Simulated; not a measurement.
# The cost of calculations on NaSn2

NaSn2 has 3 atoms, and is taken here with a charge of +1 and with spin multiplicity 5, which need not be its ground state. A run at the CCSD(T)/def2-TZVPP level (132 basis functions) needed 34 s, on 4 threads of an Arm Neoverse V1, building on an earlier run.

Neighbour distances: Sn–Sn 3.04 Å, Na–Sn 3.81 Å. Single points, computed with an electronic-structure code. Settings: unrestricted; no search from other starts; core potential; started from an earlier run. Hardware for each run: 4 threads of an Arm Neoverse V1.

| Method | Basis | Energy (hartree) | Correlation energy (hartree) | Wall time | Notes |
| --- | --- | --- | --- | --- | --- |
| PBE-D4 | def2-TZVP (132 functions) | −590.55983 | – | 2.0 s |  |
| B97M-V | def2-TZVP (132 functions) | −590.61614 | – | 11 s |  |
| r²SCAN-D4 | def2-TZVP (132 functions) | −590.80478 | – | 5.0 s |  |
| B3LYP-D4 | def2-TZVP (132 functions) | −590.83564 | – | 3.8 s |  |
| PBE0-D4 | def2-TZVP (132 functions) | −590.58774 | – | 3.3 s |  |
| r²SCANh-D4 | def2-TZVP (132 functions) | −590.77956 | – | 6.0 s |  |
| B2PLYP | def2-TZVP (132 functions) | −590.18229 | – | 5.5 s | 9 frozen orbitals |
| MP2 | def2-TZVP (132 functions) | −589.11629 | −0.71787 | 2.6 s | 9 frozen orbitals |
| RPA@PBE | def2-TZVP (132 functions) | −589.37482 | −1.00716 | 4.9 s | 9 frozen orbitals |
| CCSD(T) | def2-TZVPP (132 functions) | −589.12667 | −0.72826 | 34 s | 9 frozen orbitals |

No ratio to PBE-D4/def2-TZVP is drawn for the higher levels, because of different settings or a start from an earlier run.

The CCSD(T)/def2-TZVPP run was launched with `dft run in.yaml --threads 4 --pin off --events-out ev --progress --plain --max-ram 3916MiB`.

Each time is the wall time of a single run on a shared host, where other jobs can slow it. The program was a development build of December 2026, and later builds may differ in speed. The results hold for the settings shown, and need not be converged.
